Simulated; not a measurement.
# C5H8BP: results and run times by method

C5H8BP has 15 atoms, and is taken here with a charge of +1 and with spin multiplicity 2. A run at the CCSD(T)/def2-SVP level (142 basis functions) took 2.5 min, on 4 threads of an Intel Xeon at 2.5 GHz, building on an earlier run. Every run below took under five minutes.

Neighbour distances include: C–P 1.71 Å, B–P 1.91 Å, C–C 1.39 to 1.40 Å, C–H 1.09 Å. Single points, computed with an electronic-structure code. Settings: unrestricted; no search from other starts. Each run used 4 threads of an Intel Xeon at 2.5 GHz.
- PBE-D4 (def2-TZVP, 271 functions; started from an earlier run): 12 s; energy −560.83482 hartree
- PBE0-D4 (def2-TZVP, 271 functions): 26 s; energy −560.88163 hartree
- CCSD(T) (def2-SVP, 142 functions; 11 frozen orbitals; started from an earlier run): 2.5 min; energy −559.74534 hartree, correlation energy −0.94609 hartree

No ratio to PBE-D4/def2-TZVP is drawn for PBE0-D4/def2-TZVP or CCSD(T)/def2-SVP, since the runs differ in settings. ⟨S²⟩ of the unrestricted determinant reaches 1.00, against 0.75 for a pure spin state.

The CCSD(T)/def2-SVP run was launched with `dft run in.yaml --threads 4 --pin off --events-out ev --progress --plain --max-ram 4787MiB`.

Each time is the wall time of a single run on a shared host, where other jobs can slow it. The program was a development build of December 2026, and later builds may differ in speed. Results belong to these settings; their convergence is not shown here.
